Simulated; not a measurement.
# Timings for CH8AsNSi: PBE, CCSD(T) and more

CH8AsNSi (SMILES CN([SiH3])[AsH2]) has 12 atoms, and is taken here as neutral and with spin multiplicity 1. A run at the CCSD(T)/def2-TZVPP level (264 basis functions) took 4.2 min, on 4 threads of an Arm Neoverse V2. Every run below took under five minutes.

Neighbour distances include: As–N 1.85 Å, Si–N 1.72 Å, C–N 1.46 Å, As–H 1.52 to 1.54 Å. Single points, run with an electronic-structure code. Hardware for each run: 4 threads of an Arm Neoverse V2.

| Method | Basis | Energy (hartree) | Correlation energy (hartree) | HOMO–LUMO gap (eV) | Dipole (D) | Wall time | Notes |
| --- | --- | --- | --- | --- | --- | --- | --- |
| PBE-D4 | def2-TZVPP (264 functions) | −2622.46753 | – | 4.42 | 0.63 | 3.1 s | also forces |
| r²SCAN-D4 | def2-TZVPP (264 functions) | −2622.98722 | – | 4.95 | 0.60 | 6.5 s | also forces |
| PBE0-D4 | def2-TZVPP (264 functions) | −2622.57553 | – | 6.58 | – | 4.2 s |  |
| ωB97M-V | def2-TZVPP (264 functions) | −2622.87421 | – | 10.63 | 0.65 | 15 s | also forces |
| ωB97X-V | def2-TZVPP (264 functions) | −2622.80194 | – | 10.98 | – | 11 s |  |
| B2PLYP | def2-TZVPP (264 functions) | −2622.50033 | – | – | – | 7.5 s | 16 frozen orbitals |
| MP2 | def2-QZVPP (513 functions) | −2621.32473 | −1.11095 | – | – | 30 s | 16 frozen orbitals |
| CCSD(T) | def2-TZVPP (264 functions) | −2621.02547 | −0.87148 | – | – | 4.2 min | 16 frozen orbitals |

On like hardware and at like settings, r²SCAN-D4/def2-TZVPP took about 2.1 times as long as PBE-D4/def2-TZVPP, and ωB97M-V/def2-TZVPP about 4.8 times. No ratio to PBE-D4/def2-TZVPP is drawn for the other higher levels, since the runs differ in settings.

The CCSD(T)/def2-TZVPP run was launched with `dft run in.yaml --threads 4 --pin off --events-out ev --progress --plain --max-ram 10444MiB`.

Times are wall-clock times, each measured once on a shared host, where other jobs can slow it. The program was a development build of December 2026, and later builds may differ in speed. Unless noted, its times include a search for a lower state from other starts. The results hold for the settings shown, and need not be converged.
